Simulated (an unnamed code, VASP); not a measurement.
# NaScI4: results and run times by method

The system is a crystal of composition NaScI4. A relaxation of cell and atoms at the r²SCAN+rVV10 level (6 atoms, 4×4×4 k mesh) took 45 min in VASP, with 1 MPI rank on an Intel Xeon.

Starting cell: 6 atoms, space group P4/mmm, edges of 5.212, 5.212 and 7.684 Å, angles of 90°, 34.79 Å³ per atom. Relaxation of cell and atoms, run with VASP 6.6.1. Settings: plane waves to 550 eV with PAW (I, Na_pv, Sc_sv); a 4×4×4 k mesh; no spin polarisation. r²SCAN+rVV10 took 45 min with 1 MPI rank on an Intel Xeon. Result: relaxed volume 35.51 Å³/atom, gap 0.61 eV.

The time of r²SCAN+rVV10 includes a first relaxation with PBE, which took 5.6 min.

Starting cell: 12 atoms, space group P1, edges of 5.193, 10.424 and 7.710 Å, angles of 91.1°, 90° and 90°, 34.77 Å³ per atom. Relaxation of cell and atoms, run with the unnamed code. Settings: plane waves to 420 eV with PAW; a 4×2×2 k mesh; no spin polarisation; PBEsol. Result: relaxed volume 36.08 Å³/atom, gap 1.33 eV.

Each step of the r²SCAN+rVV10 run was launched with `mpirun -np 1 vasp_std > vasp.out`.

Times are wall-clock times, each measured once on a shared host, where other jobs can slow it. Gaps are read on the k mesh, which can miss the band edges. The results hold for the settings shown, and need not be converged.
